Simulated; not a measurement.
# The cost of calculations on YZn34O36

The system is a supercell of composition YZn34O36 with a charge of +1 per cell. A run at the r²SCAN level (71 atoms, 2×2×2 shifted k mesh) finished in 4.9 min, on 8 threads of an Intel Xeon Platinum 8259CL (Cascade Lake).

Cell: 71 atoms, edges of 9.840, 9.840 and 10.588 Å, angles of 90°, 90° and 120°, 12.50 Å³ per atom. Single points with forces, computed with an electronic-structure code. Settings: spin-polarised; total moment held. Hardware for each run: 8 threads of an Intel Xeon Platinum 8259CL (Cascade Lake).
- PBE (plane waves to 420 eV with PAW (an earlier set); 1×1×1 mesh; started from an earlier run): 11 s; gap 0.08 eV, largest force 0.007 eV/Å, net moment 2.00 μB
- r²SCAN (plane waves to 500 eV with PAW (an earlier set); 2×2×2 shifted mesh): 4.9 min; no gap, largest force 0.223 eV/Å, net moment 2.00 μB

No cost ratio is given, since the runs differ in settings.

The r²SCAN run was launched with `dft run input.yaml --threads 8 --pin off --max-ram 19783MiB --backend cpu --events-out ev --progress --plain --runs-dir out`.

Each time is the wall time of a single run on a shared host, where other jobs can slow it. The program was a development build of December 2026, and later builds may differ in speed. With spin, its times can include a search for a lower state. Gaps lie between the cell's highest filled and lowest empty level on the k mesh. The 1×1×1 mesh is coarse, and a denser one would cost more. The results hold for the settings shown, and need not be converged.
